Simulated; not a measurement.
# YbIr2 at 2 levels of theory: results, times and hardware

The system is a crystal of composition YbIr2. A run at the r²SCAN level (6 atoms, 8×8×8 k mesh) needed 2.8 min, on 1 thread of an Arm Neoverse V1. Every run below took under five minutes.

Cell: 6 atoms, space group Cmcm, edges of 5.573, 5.573 and 4.600 Å, angles of 90°, 90° and 55.7°, 19.66 Å³ per atom. Single points with forces and stress, computed with an electronic-structure code. Settings: an 8×8×8 k mesh; no spin polarisation. Hardware for each run: 1 thread of an Arm Neoverse V1.
- PBE (plane waves to 420 eV with PAW; also bands on a path, DOS, Bader charges, populations and fields on a grid): 4.1 min; no gap, pressure 0.0 GPa, largest force 0.001 eV/Å
- r²SCAN (plane waves to 500 eV with PAW): 2.8 min; no gap, pressure −3.8 GPa, largest force 0.130 eV/Å

No ratio is drawn from the two times, since the runs differ in settings.

The r²SCAN run was launched with `dft run input.yaml --threads 1 --pin off --max-ram 2560MiB --backend cpu --events-out ev --progress --plain --runs-dir out`.

Times are wall-clock times, each measured once on a shared host, where other jobs can slow it. The times of the program are those of a development build of December 2026. The results hold for the settings shown, and need not be converged.
